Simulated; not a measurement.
# Timings for CH4GeSe: LDA, CCSD(T) and more

CH4GeSe (SMILES [CH2]1[GeH2][Se]1) has 7 atoms, and is taken here as neutral and with spin multiplicity 1. A run at the CCSD(T)/def2-TZVPP level (183 basis functions) took 1.8 min, on 2 threads of an Arm Neoverse V1. Every run below took under five minutes.

Neighbour distances include: Ge–Se 2.32 Å, C–Se 2.00 Å, Ge–C 1.93 Å, Ge–H 1.53 Å. Single points, computed with an electronic-structure code. Hardware for each run: 2 threads of an Arm Neoverse V1.

| Method | Basis | Energy (hartree) | Correlation energy (hartree) | HOMO–LUMO gap (eV) | Dipole (D) | Wall time | Notes |
| --- | --- | --- | --- | --- | --- | --- | --- |
| LDA | def2-TZVPP (183 functions) | −4512.10857 | – | 3.70 | – | 1.5 s |  |
| BLYP-D4 | def2-TZVPP (183 functions) | −4519.14961 | – | 3.72 | – | 2.6 s |  |
| B97M-V | def2-TZVPP (183 functions) | −4518.24923 | – | 4.37 | – | 14 s |  |
| r²SCAN-D4 | def2-TZVPP (183 functions) | −4519.02987 | – | 4.24 | 2.06 | 7.0 s | also forces |
| BHLYP-D4 | def2-TZVPP (183 functions) | −4519.01687 | – | 7.59 | – | 4.3 s |  |
| HSE06-D4 | def2-TZVPP (183 functions) | −4518.48413 | – | 4.99 | – | 4.7 s |  |
| PBE0-D4 | def2-TZVPP (183 functions) | −4518.48333 | – | 5.75 | – | 4.3 s |  |
| PBE-QIDH | def2-TZVPP (183 functions) | −4517.82872 | – | – | – | 7.5 s | 19 frozen orbitals |
| MP2 | def2-QZVPP (355 functions) | −4516.77568 | −1.27837 | – | – | 27 s | 19 frozen orbitals |
| RPA@PBE | def2-TZVPP (183 functions) | −4516.44837 | −1.09699 | – | – | 6.0 s | 19 frozen orbitals |
| CCSD(T) | def2-TZVPP (183 functions) | −4516.15361 | −0.74729 | – | – | 1.8 min | 19 frozen orbitals |

At the same numerical settings on the same kind of machine, PBE-QIDH/def2-TZVPP took about 5.0 times as long as LDA/def2-TZVPP, RPA@PBE/def2-TZVPP about 4.0 times and CCSD(T)/def2-TZVPP about 70 times. No ratio to LDA/def2-TZVPP is drawn for r²SCAN-D4/def2-TZVPP or MP2/def2-QZVPP, since the runs differ in settings.

The CCSD(T)/def2-TZVPP run was launched with `dft run in.yaml --threads 2 --pin off --events-out ev --progress --plain --max-ram 4352MiB`.

Each time is the wall time of a single run on a host shared with other jobs, which makes it rough. The program was a development build of December 2026, and later builds may differ in speed. Unless noted, its times include a search for a lower state from other starts. The results hold for the settings shown, and need not be converged.
